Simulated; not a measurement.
What PBE and r²SCAN cost for Mg8O8F

The system is a supercell of composition Mg8O8F with a charge of −1 per cell. A relaxation of the atoms at the r²SCAN level (17 atoms, 3×3×3 k mesh) took 34 s, on 4 threads of an Intel Xeon Platinum 8581C (Emerald Rapids). Every run below took under a minute.

Starting cell: 17 atoms, edges of 5.624 Å, angles of 60°, 7.40 Å³ per atom. Relaxation of the atoms, run with an electronic-structure code. Further output: fields on a grid. Settings: plane waves to 500 eV with PAW; a 3×3×3 k mesh; no spin polarisation. r²SCAN took 34 s on 4 threads of an Intel Xeon Platinum 8581C (Emerald Rapids). Result: gap 5.37 eV.

Another structure of this composition, at the start: 17 atoms, edges of 6.159 Å, angles of 60°, 9.72 Å³ per atom. Relaxation of the atoms, run with an electronic-structure code. Settings: plane waves to 420 eV with PAW (an earlier set); a 2×2×2 k mesh; no spin polarisation. PBE took 19 s on 1 thread of an Intel Xeon Platinum 8488C (Sapphire Rapids). Result: gap 2.66 eV.

The r²SCAN run was launched with:
    dft run input.yaml --threads 4 --pin off --max-ram 10240MiB --backend cpu --events-out ev --progress --plain --runs-dir out

Each time is the wall time of a single run on a host shared with other jobs, which makes it rough. The times of the program are those of a development build of December 2026. Gaps lie between the cell's highest filled and lowest empty level on the k mesh. Results belong to these settings; their convergence is not shown here.
